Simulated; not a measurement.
C6H15ClSi at 11 levels of theory: results, times and hardware

C6H15ClSi (SMILES CC[Si](Cl)(CC)CC) has 23 atoms, and is taken here as neutral and with spin multiplicity 1. A run at the CCSD(T)/def2-TZVPP level (480 basis functions) needed 30 s, on one NVIDIA H100 GPU and 4 threads of an AMD EPYC 7R13 (Zen 3). Every run below took under a minute.

Neighbour distances: Si–Cl 2.08 Å, Si–C 1.87 Å, C–C 1.53 Å, C–H 1.09 to 1.10 Å. Single points, run with an electronic-structure code. Each run used one NVIDIA H100 GPU and 4 threads of an AMD EPYC 7R13 (Zen 3).

Method     Basis                       Energy (hartree)  Correlation energy (hartree)  HOMO–LUMO gap (eV)  Dipole (D)  Wall time  Notes
BLYP-D4    def2-TZVPP (480 functions)  −987.44507        –                             6.47                –           3.1 s
revPBE-D4  def2-TZVPP (480 functions)  −987.40116        –                             6.63                –           5.5 s
B97M-V     def2-TZVPP (480 functions)  −987.38711        –                             7.00                –           5.0 s
r²SCAN-D4  def2-TZVPP (480 functions)  −987.36607        –                             7.44                2.15        4.3 s      also forces
BHLYP-D4   def2-TZVPP (480 functions)  −987.43811        –                             10.48               –           6.0 s
HSE06-D4   def2-TZVPP (480 functions)  −986.98516        –                             7.85                –           6.0 s
PBE0-D4    def2-TZVPP (480 functions)  −987.01636        –                             8.62                –           7.0 s
B2PLYP     def2-TZVPP (480 functions)  −987.08008        –                             –                   –           10 s       16 frozen orbitals
MP2        def2-QZVPP (932 functions)  −986.07933        −1.47176                      –                   –           10 s       16 frozen orbitals
RPA@PBE    def2-TZVPP (480 functions)  −986.82683        −2.33337                      –                   –           5.5 s      16 frozen orbitals
CCSD(T)    def2-TZVPP (480 functions)  −986.10539        −1.53049                      –                   –           30 s       16 frozen orbitals

No ratio to BLYP-D4/def2-TZVPP is drawn for the higher levels, because of different settings or a GPU on a shared host.

The CCSD(T)/def2-TZVPP run was launched with:
    dft run in.yaml --threads 4 --pin off --events-out ev --progress --plain --max-ram 66560MiB --backend cuda --devices 0, --max-vram 37GiB

Times are wall-clock times, each measured once on a host shared with other jobs, which makes it rough. Other jobs may have used the GPU too. The program was a development build of December 2026, and later builds may differ in speed. Unless noted, its times include a search for a lower state from other starts. The results hold for the settings shown, and need not be converged.
